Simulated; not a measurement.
# What r²SCAN and HSE06 cost for B32N31F

The system is a supercell of composition B32N31F. A run at the HSE06 level (64 atoms, 1×1×1 shifted k mesh) took 13 s, on one NVIDIA H100 GPU and 4 threads of an AMD EPYC 7R13 (Zen 3). Every run below took under a minute.

Cell: 64 atoms, edges of 7.212 Å, angles of 90°, 5.86 Å³ per atom. Single points with forces, populations and analysis of states, run with an electronic-structure code. Settings: a 1×1×1 shifted k mesh; no spin polarisation; symmetry off. Hardware for each run: one NVIDIA H100 GPU and 4 threads of an AMD EPYC 7R13 (Zen 3).
- r²SCAN (plane waves to 500 eV with PAW): 3.4 s; gap 1.96 eV, largest force 0.301 eV/Å
- HSE06 (plane waves to 420 eV with PAW; also fields on a grid): 13 s; gap 2.43 eV, largest force 0.418 eV/Å

No cost ratio is given, since the runs differ in settings. At one k point in this cell, the results of HSE06 may be off.

The HSE06 run was launched with `dft run in.yaml --threads 4 --pin off --max-ram 42750MiB --runs-dir r --events-out ev --progress --plain --backend cuda --devices 0, --max-vram 37GiB`.

Times are wall-clock times, each measured once on a host shared with other jobs, which makes it rough. Other jobs may have used the GPU too. The times of the program are those of a development build of December 2026. Gaps lie between the cell's highest filled and lowest empty level on the k mesh. The 1×1×1 mesh is coarse, and a denser one would cost more. The results hold for the settings shown, and need not be converged.
